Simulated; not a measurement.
# Timings for WCl: PBE, CCSD(T) and more

WCl has 2 atoms, and is taken here with a charge of +1 and with spin multiplicity 7, which need not be its ground state. A run at the CCSD(T)/def2-QZVPP level (151 basis functions) needed 18 s, on one NVIDIA H100 GPU and 2 threads of an AMD EPYC 7R13 (Zen 3). Every run below took under a minute.

Neighbour distances: W–Cl 2.27 Å. Single points, computed with an electronic-structure code. Settings: core potential.

| Method | Basis | Energy (hartree) | Correlation energy (hartree) | Wall time | Hardware | Notes |
| --- | --- | --- | --- | --- | --- | --- |
| PBE | def2-SVP (50 functions) | −526.49168 | – | 2.6 s | 1 thread, Arm Neoverse V1 | unrestricted |
| r²SCAN | def2-SVP (50 functions) | −526.66582 | – | 6.0 s | 1 thread, Arm Neoverse V1 | unrestricted |
| HF | def2-SVP (50 functions) | −525.40791 | – | 0.63 s | 1 thread, Arm Neoverse V1 | unrestricted |
| B3LYP | def2-SVP (50 functions) | −526.68041 | – | 2.5 s | 1 thread, Arm Neoverse V1 | unrestricted |
| PBE0 | def2-SVP (50 functions) | −526.49649 | – | 2.7 s | 1 thread, Arm Neoverse V1 | unrestricted |
| ωB97M-V | def2-SVP (50 functions) | −526.53951 | – | 14 s | 1 thread, Arm Neoverse V1 | unrestricted |
| B2PLYP | def2-SVP (50 functions) | −526.30186 | – | 4.0 s | 1 thread, Arm Neoverse V1 | 9 frozen orbitals; unrestricted |
| MP2 | def2-SVP (50 functions) | −525.56619 | −0.16720 | 1.3 s | 1 thread, Arm Neoverse V1 | 9 frozen orbitals; restricted open-shell; also forces |
| RPA@PBE | def2-SVP (50 functions) | −525.70653 | −0.31944 | 6.5 s | 1 thread, Arm Neoverse V1 | 9 frozen orbitals; unrestricted |
| CCSD(T) | def2-SVP (50 functions) | −525.59602 | −0.18811 | 4.3 s | 1 thread, Arm Neoverse V1 | 9 frozen orbitals; unrestricted |
| CCSD(T) | def2-QZVPP (151 functions) | −525.88387 | −0.29045 | 18 s | 1 × NVIDIA H100 + 2 threads, AMD EPYC 7R13 (Zen 3) | 9 frozen orbitals; unrestricted |
| CCSDT(Q) | def2-SVP (50 functions) | −525.59675 | −0.18884 | 40 s | 1 thread, Arm Neoverse V1 | 9 frozen orbitals; unrestricted |

No ratio to PBE/def2-SVP is drawn for the higher levels, because of different hardware or settings or searches for a lower state. CCSDT(Q)/def2-SVP lies 0.73 millihartree below CCSD(T)/def2-SVP.

The CCSD(T)/def2-QZVPP run was launched with `dft run in.yaml --threads 2 --pin off --events-out ev --progress --plain --max-ram 24576MiB --backend cuda --devices 0, --max-vram 18GiB`.

Each time is the wall time of a single run on a shared host, where other jobs can slow it. Other jobs may have used the GPU too. The times of the program are those of a development build of December 2026. Unless noted, its times include a search for a lower state from other starts. Results belong to these settings; their convergence is not shown here.
